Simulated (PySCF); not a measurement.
# The cost of calculations on C8H7F3

C8H7F3 (SMILES Cc1ccc(C(F)(F)F)cc1) has 18 atoms, and is taken here as neutral and with spin multiplicity 1. An NMR calculation at the PBE0/pcSseg-1 level (222 basis functions) needed 2.3 min in PySCF, on 1 thread of an Intel Xeon at 2.5 GHz. Every run below took under five minutes.

Neighbour distances: C–F 1.34 to 1.35 Å, C–C 1.38 to 1.50 Å, C–H 1.08 to 1.09 Å. NMR calculation with field gradients, run with PySCF 2.14.0 (with in-house routines). Settings: pcSseg-1 (222 functions); density fitting. PBE0 took 2.3 min on 1 thread of an Intel Xeon at 2.5 GHz. Result: mean C shielding 65.1 ppm, mean H shielding 26.16 ppm, HOMO–LUMO gap 6.74 eV.

Another geometry was used too. Neighbour distances: C–F 1.34 Å, C–C 1.39 to 1.50 Å, C–H 1.09 to 1.10 Å. Single point with fields on a grid, run with PySCF 2.14.0 (with in-house routines). Settings: ma-def2-SVP (233 functions); density fitting. ωB97X-D3(BJ) took 30 s on 1 thread of an Arm Neoverse V1. Result: energy −608.35834 hartree, HOMO–LUMO gap 10.83 eV, dipole 3.57 D.

Each time is the wall time of a single run on a shared host, where other jobs can slow it. Results belong to these settings; their convergence is not shown here.
